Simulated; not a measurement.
# Timings for In8Sb5As3: PBE and r²SCAN

The system is a periodic cell of composition In8Sb5As3. A run at the r²SCAN level (128 atoms, 1×1×1 k mesh) took 27 s, on one NVIDIA GB300 GPU and 8 threads of an Arm Neoverse V2. Every run below took under a minute.

Cell: 128 atoms, space group P1, edges of 17.979 Å, angles of 60°, 32.11 Å³ per atom. Single points with forces, populations and analysis of states, computed with an electronic-structure code. Settings: a 1×1×1 k mesh; no spin polarisation. Each one ran with one NVIDIA GB300 GPU and 8 threads of an Arm Neoverse V2.
- PBE (plane waves to 420 eV with PAW): 14 s; no gap, largest force 0.124 eV/Å
- r²SCAN (plane waves to 500 eV with PAW): 27 s; no gap, largest force 0.145 eV/Å

No ratio is drawn from the two times, since the runs differ in settings.

The r²SCAN run was launched with `dft run in.yaml --threads 8 --pin off --max-ram 118750MiB --runs-dir r --events-out ev --progress --plain --backend cuda --devices 0,`.

Times are wall-clock times, each measured once on a shared host, where other jobs can slow it. Other jobs may have used the GPU too. The program was a development build of December 2026, and later builds may differ in speed. The results hold for the settings shown, and need not be converged.
